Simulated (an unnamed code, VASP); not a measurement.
# What HSE06 cost for K8Mg3Zn5F24

The system is a periodic cell of composition K8Mg3Zn5F24. A run at the HSE06 level (40 atoms, 1×1×1 shifted k mesh) finished in 11 s in the unnamed code, on one NVIDIA GB300 GPU and 8 threads of an Arm Neoverse V2.

Cell: 40 atoms, edges of 8.060 Å, angles of 90°, 13.09 Å³ per atom. Single point with forces, populations and analysis of states, computed with the unnamed code. Settings: plane waves to 420 eV with PAW; a 1×1×1 shifted k mesh; no spin polarisation; symmetry off. HSE06 took 11 s on one NVIDIA GB300 GPU and 8 threads of an Arm Neoverse V2. Result: gap 8.27 eV, largest force 0.087 eV/Å.

The cell is the same as above. Single point with forces and stress, computed with VASP 6.6.1. Settings: plane waves to 520 eV with PAW (F, K_sv, Mg, Zn); a 1×1×1 shifted k mesh; no spin polarisation; symmetry off; PBEsol with 1 MPI rank on an AMD EPYC 7R43 (Zen 3). Result: gap 5.55 eV, pressure 0.0 GPa, largest force 0.088 eV/Å.

The HSE06 run was launched with `dft run in.yaml --threads 8 --pin off --max-ram 118750MiB --runs-dir r --events-out ev --progress --plain --backend cuda --devices 0,`.

Times are wall-clock times, each measured once on a shared host, where other jobs can slow it. Other jobs may have used the GPU too. The times of the unnamed code are those of a development build of December 2026. Gaps are read on the k mesh, which can miss the band edges. The 1×1×1 mesh is coarse, and a denser one would cost more. The results hold for the settings shown, and need not be converged.
